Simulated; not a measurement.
# What HF and r²SCAN cost for CH3BFNa

CH3BFNa has 7 atoms, and is taken here as neutral and with spin multiplicity 1. A run at the r²SCAN-D4/def2-SVP level (72 basis functions) finished in 3.3 s, on 1 thread of an Intel Xeon at 2.5 GHz (Skylake/Cascade Lake).

Neighbour distances include: Na–F 1.74 Å, Na–C 2.54 Å, Na–B 2.82 Å, B–C 1.38 Å. Single points, run with an electronic-structure code. Each one ran with 1 thread of an Intel Xeon at 2.5 GHz (Skylake/Cascade Lake).

| Method | Basis | Energy (hartree) | Wall time | Notes |
| --- | --- | --- | --- | --- |
| r²SCAN-D4 | def2-SVP (72 functions) | −326.54204 | 3.3 s | no search from other starts |
| HF | STO-3G (27 functions) | −321.25541 | 0.39 s |  |

No ratio is drawn from the two times, since the runs differ in settings.

The r²SCAN-D4/def2-SVP run was launched with `dft run input.yaml --threads 1 --pin off --max-ram 2610MiB --events-out events.jsonl --progress --plain --runs-dir runs`.

Each time is the wall time of a single run on a shared host, where other jobs can slow it. The program was a development build of December 2026, and later builds may differ in speed. Unless noted, its times include a search for a lower state from other starts. The results hold for the settings shown, and need not be converged.
